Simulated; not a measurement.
# What PBE and HSE06 cost for W31GeSe64

The system is a supercell of composition W31GeSe64. A run at the HSE06 level (96 atoms, 1×1×1 shifted k mesh) finished in 9.4 min, on one NVIDIA H100 GPU and 5 threads of an AMD EPYC 7R13 (Zen 3), building on an earlier run. Every run below took under ten minutes.

Cell: 96 atoms, edges of 13.000, 13.000 and 12.826 Å, angles of 90°, 90° and 120°, 19.55 Å³ per atom. Single points with forces, run with an electronic-structure code. Settings: spin-polarised; total moment held. Each one ran with one NVIDIA H100 GPU and 5 threads of an AMD EPYC 7R13 (Zen 3).
- PBE (plane waves to 420 eV with PAW (an earlier set); 2×2×2 shifted mesh; started from an earlier run; also populations, field gradients and analysis of states): 85 s; gap 0.08 eV, largest force 0.127 eV/Å, net moment 2.00 μB
- r²SCAN (plane waves to 500 eV with PAW (an earlier set); 1×1×1 shifted mesh): 48 s; gap 0.23 eV, largest force 0.400 eV/Å, net moment 2.00 μB
- HSE06 (plane waves to 420 eV with PAW (an earlier set); 1×1×1 shifted mesh; started from an earlier run; also populations, field gradients and analysis of states): 9.4 min; largest force 0.606 eV/Å

No ratio to PBE is drawn for r²SCAN or HSE06, since the runs differ in settings. At one k point in this cell, the results of HSE06 may be off.

Each time is the wall time of a single run on a shared host, where other jobs can slow it. Other jobs may have used the GPU too. The times of the program are those of a development build of December 2026. With spin, its times can include a search for a lower state. Gaps lie between the cell's highest filled and lowest empty level on the k mesh. The results hold for the settings shown, and need not be converged.
